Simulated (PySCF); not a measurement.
# What revPBE and B3LYP cost for C5H10Cl2Si

C5H10Cl2Si (SMILES ClC1CC[SiH](Cl)CC1) has 18 atoms, and is taken here as neutral and with spin multiplicity 1. An NMR calculation at the B3LYP/pcSseg-1 level (207 basis functions) finished in 33 s in PySCF, on 1 thread of an Arm Neoverse V1. Every run below took under a minute.

Neighbour distances include: Si–Cl 2.02 Å, C–Cl 1.80 Å, Si–C 1.90 Å, C–C 1.52 to 1.53 Å. NMR calculation, run with PySCF 2.14.0 (with in-house routines). Settings: pcSseg-1 (207 functions); density fitting; continuum solvent, dimethylsulfoxide. B3LYP took 33 s on 1 thread of an Arm Neoverse V1. Result: mean C shielding 143.2 ppm, mean H shielding 29.52 ppm, HOMO–LUMO gap 8.16 eV.

Another geometry was used too. Neighbour distances include: Si–Cl 2.00 Å, C–Cl 1.79 Å, Si–C 1.92 Å, C–C 1.53 to 1.55 Å. Single point, computed with PySCF 2.14.0 (with in-house routines). Settings: 6-31+G* (176 functions); density fitting; continuum solvent, cyclohexane. revPBE took 13 s on 1 thread of an Arm Neoverse V1. Result: energy −1406.16567 hartree, HOMO–LUMO gap 6.10 eV, dipole 0.66 D.

Each time is the wall time of a single run on a shared host, where other jobs can slow it. The results hold for the settings shown, and need not be converged.
